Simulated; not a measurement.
# Timings for CH6SSi: PBE, CCSD(T) and more

CH6SSi has 9 atoms, and is taken here as neutral and with spin multiplicity 1. A run at the CCSD(T)/def2-TZVPP level (199 basis functions) finished in 29 s, on 2 threads of an AMD EPYC 9R14 (Zen 4). Every run below took under a minute.

Neighbour distances: Si–C 1.70 Å, S–H 1.34 Å, Si–H 1.48 Å, C–H 1.08 Å. No bond of normal length joins CH4Si and H2S, which come within 3.16 Å. Single points, computed with an electronic-structure code. Each run used 2 threads of an AMD EPYC 9R14 (Zen 4).

| Method | Basis | Energy (hartree) | Correlation energy (hartree) | HOMO–LUMO gap (eV) | Wall time | Notes |
| --- | --- | --- | --- | --- | --- | --- |
| BLYP-D4 | def2-TZVPP (199 functions) | −729.35299 | – | – | 1.2 s |  |
| PBE-D4 | def2-TZVPP (199 functions) | −728.99068 | – | – | 1.2 s |  |
| B97M-V | def2-TZVPP (199 functions) | −729.19493 | – | – | 4.9 s |  |
| r²SCAN-D4 | def2-TZVPP (199 functions) | −729.28793 | – | – | 2.4 s |  |
| B3LYP-D4 | def2-TZVPP (199 functions) | −729.42874 | – | – | 1.9 s |  |
| PBE0-D4 | def2-TZVPP (199 functions) | −729.05703 | – | 5.41 | 2.0 s |  |
| ωB97M-V | def2-TZVPP (199 functions) | −729.28868 | – | – | 4.9 s |  |
| PBE-QIDH | def2-TZVPP (199 functions) | −728.87355 | – | – | 3.2 s | 11 frozen orbitals |
| MP2 | def2-QZVPP (377 functions) | −728.34190 | −0.52879 | – | 12 s | 11 frozen orbitals |
| RPA@PBE | def2-TZVPP (199 functions) | −728.63999 | −0.89015 | – | 2.7 s | 11 frozen orbitals |
| CCSD(T) | def2-TZVPP (199 functions) | −728.35873 | −0.56807 | – | 29 s | 11 frozen orbitals |

On like hardware and at like settings, PBE-QIDH/def2-TZVPP took about 2.6 times as long as PBE-D4/def2-TZVPP, RPA@PBE/def2-TZVPP about 2.2 times and CCSD(T)/def2-TZVPP about 23 times. No ratio to PBE-D4/def2-TZVPP is drawn for MP2/def2-QZVPP, since the runs differ in settings.

The CCSD(T)/def2-TZVPP run was launched with `dft run in.yaml --threads 2 --pin off --events-out ev --progress --plain --max-ram 4352MiB`.

Times are wall-clock times, each measured once on a shared host, where other jobs can slow it. The times of the program are those of a development build of December 2026. Unless noted, its times include a search for a lower state from other starts. Results belong to these settings; their convergence is not shown here.
